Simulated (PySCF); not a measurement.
# PmOCl: results and run times by method

PmOCl has 3 atoms, and is taken here as neutral and with spin multiplicity 1. A run at the B3LYP level (65 basis functions) needed 1.8 s in PySCF, on 2 threads of an Arm Neoverse V1, building on an earlier run. Every run below took under ten seconds.

Neighbour distances: Pm–Cl 2.59 Å, Pm–O 1.85 Å. Single points with forces, computed with PySCF 2.14.0. Settings: Pm lcecp-1-SVP with ECP50, O def2-SVP, Cl def2-SVP (65 functions); density fitting; 4 f electrons in the core, outside the multiplicity; started from an earlier run. Hardware for each run: 2 threads of an Arm Neoverse V1.
- B3LYP: 1.8 s; energy −569.46427 hartree, HOMO–LUMO gap 4.16 eV, dipole 7.43 D
- CAM-B3LYP: 2.5 s; energy −569.38687 hartree, HOMO–LUMO gap 6.61 eV, dipole 7.75 D

No ratio is drawn from the two times, because of a start from an earlier run.

The B3LYP run was launched with `OMP_NUM_THREADS=2 python run.py`.

Times are wall-clock times, each measured once on a shared host, where other jobs can slow it. Results belong to these settings; their convergence is not shown here.
